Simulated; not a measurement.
# What PBE and HSE06 cost for CuAl16O24

The system is a supercell of composition CuAl16O24. A run at the HSE06 level (41 atoms, 1×1×1 shifted k mesh) finished in 63 s, on one NVIDIA H100 GPU and 2 threads of an AMD EPYC 7R13 (Zen 3). Every run below took under five minutes.

Cell: 41 atoms, edges of 5.181, 10.361 and 10.361 Å, angles of 55.3°, 8.54 Å³ per atom. Single points with forces, run with an electronic-structure code. Settings: spin-polarised; total moment held. Each one ran with one NVIDIA H100 GPU and 2 threads of an AMD EPYC 7R13 (Zen 3).
- LDA (plane waves to 420 eV with PAW (an earlier set); 1×1×1 shifted mesh): 16 s; gap 0.31 eV, largest force 0.314 eV/Å, net moment 1.00 μB
- PBE (plane waves to 420 eV with PAW (an earlier set); 2×2×2 shifted mesh): 16 s; gap 0.27 eV, largest force 0.313 eV/Å, net moment 1.00 μB
- r²SCAN (plane waves to 500 eV with PAW (an earlier set); 1×1×1 shifted mesh): 26 s; gap 0.91 eV, largest force 0.229 eV/Å, net moment 1.00 μB
- HSE06 (plane waves to 420 eV with PAW (an earlier set); 1×1×1 shifted mesh): 63 s; gap 1.54 eV, largest force 0.261 eV/Å, net moment 1.00 μB

No ratio to PBE is drawn for r²SCAN or HSE06, since the runs differ in settings. The gap is 1.23 eV wider with HSE06 than with LDA. At one k point in this cell, the results of HSE06 may be off.

Times are wall-clock times, each measured once on a host shared with other jobs, which makes it rough. Other jobs may have used the GPU too. The program was a development build of December 2026, and later builds may differ in speed. With spin, its times can include a search for a lower state. Gaps lie between the cell's highest filled and lowest empty level on the k mesh. The 1×1×1 and 2×2×2 meshes are coarse, and a denser one would cost more. The results hold for the settings shown, and need not be converged.
